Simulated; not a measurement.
# What HF and r²SCAN cost for C2KO

C2KO (SMILES O=C=[C][K]) has 4 atoms, and is taken here as neutral and with spin multiplicity 2. A run at the r²SCAN-D4/def2-SVP level (66 basis functions) finished in 37 s, on 1 thread of an Arm Neoverse V1. Every run below took under a minute.

Neighbour distances: K–C 2.48 Å, C–O 1.20 Å, C–C 1.26 Å. Single points, computed with an electronic-structure code. Settings: unrestricted. Hardware for each run: 1 thread of an Arm Neoverse V1.

| Method | Basis | Energy (hartree) | Wall time | Notes |
| --- | --- | --- | --- | --- |
| r²SCAN-D4 | def2-SVP (66 functions) | −750.96063 | 37 s | no search from other starts |
| HF | STO-3G (28 functions) | −741.60562 | 4.8 s |  |

No cost ratio is given, since the runs differ in settings. ⟨S²⟩ of the unrestricted determinant reaches 1.06, against 0.75 for a pure spin state.

The r²SCAN-D4/def2-SVP run was launched with `dft run input.yaml --threads 1 --pin off --max-ram 2610MiB --events-out events.jsonl --progress --plain --runs-dir runs`.

Times are wall-clock times, each measured once on a shared host, where other jobs can slow it. The program was a development build of December 2026, and later builds may differ in speed. Unless noted, its times include a search for a lower state from other starts. The results hold for the settings shown, and need not be converged.
